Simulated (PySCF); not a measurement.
# C6H12Se at 2 levels of theory: results, times and hardware

C6H12Se (SMILES C1CCC[Se]CC1) has 19 atoms, and is taken here as neutral and with spin multiplicity 1. An NMR calculation at the B3LYP/pcSseg-1 level (203 basis functions) needed 48 s in PySCF, on 1 thread of an Intel Xeon Platinum 8259CL (Cascade Lake). Every run below took under a minute.

Neighbour distances: C–Se 1.95 to 1.96 Å, C–C 1.52 to 1.53 Å, C–H 1.10 to 1.11 Å. NMR calculations, computed with PySCF 2.14.0 (with in-house routines). Settings: pcSseg-1 (203 functions); density fitting. Each run used 1 thread of an Intel Xeon Platinum 8259CL (Cascade Lake).

| Method | Mean C shielding (ppm) | Mean H shielding (ppm) | HOMO–LUMO gap (eV) | Wall time | Notes |
| --- | --- | --- | --- | --- | --- |
| B3LYP | 145.4 | 29.47 | 6.17 | 48 s |  |
| PBE0 | 152.4 | 29.38 | 6.65 | 53 s | also field gradients |

No ratio is drawn from the two times, since the runs differ in settings.

Each time is the wall time of a single run on a host shared with other jobs, which makes it rough. Results belong to these settings; their convergence is not shown here.
